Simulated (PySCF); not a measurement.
# What revPBE and B3LYP cost for BiS2

BiS2 has 3 atoms, and is taken here with a charge of −1 and with spin multiplicity 1. A run at the B3LYP level (62 basis functions) finished in 1.3 s in PySCF, on 2 threads of an Arm Neoverse V2, building on an earlier run.

Neighbour distances: Bi–S 2.40 Å. Single points with forces, run with PySCF 2.14.0. Settings: Bi def2-SVP with ECP60, S def2-SVP (62 functions); density fitting; started from an earlier run. Each run used 2 threads of an Arm Neoverse V2.
- revPBE: 1.3 s; energy −1010.80516 hartree, HOMO–LUMO gap 1.46 eV
- M06-L: 1.7 s; energy −1011.00834 hartree, HOMO–LUMO gap 1.58 eV
- B3LYP: 1.3 s; energy −1010.97051 hartree, HOMO–LUMO gap 2.65 eV
- ωB97X: 1.7 s; energy −1010.88244 hartree, HOMO–LUMO gap 6.77 eV

No ratio to revPBE is drawn for M06-L, B3LYP or ωB97X, because of a start from an earlier run. The highest filled level lies above zero in at least one run, where the extra charge is then held only by the finite basis.

The B3LYP run was launched with `OMP_NUM_THREADS=2 python run.py`.

Times are wall-clock times, each measured once on a shared host, where other jobs can slow it. Results belong to these settings; their convergence is not shown here.
